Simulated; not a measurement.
# C3H5F: results and run times by method

C3H5F has 9 atoms, and is taken here with a charge of −1 and with spin multiplicity 2. A run at the PBE0/def2-TZVPD level (196 basis functions) needed 9.3 s, on 2 threads of an Arm Neoverse V2. Every run below took under ten seconds.

Neighbour distances: C–F 1.34 Å, C–C 1.33 to 1.49 Å, C–H 1.09 to 1.10 Å. Single point, computed with an electronic-structure code. Settings: def2-TZVPD (196 functions); unrestricted; no search from other starts. PBE0 took 9.3 s on 2 threads of an Arm Neoverse V2. Result: energy −216.94730 hartree.

Another geometry was used too. Neighbour distances: C–F 1.28 Å, C–C 1.30 to 1.53 Å, C–H 1.05 to 1.11 Å. The geometry need not be a minimum. Single point, computed with an electronic-structure code. Settings: cc-pVTZ (190 functions); unrestricted; no search from other starts. B97 took 4.7 s on 4 threads of an Arm Neoverse V1. Result: energy −217.03524 hartree.

The PBE0/def2-TZVPD run was launched with `dft run input.yaml --threads 2 --pin off --max-ram 4350MiB --events-out events.jsonl --progress --plain --runs-dir runs`.

Times are wall-clock times, each measured once on a host shared with other jobs, which makes it rough. The program was a development build of December 2026, and later builds may differ in speed. Results belong to these settings; their convergence is not shown here.
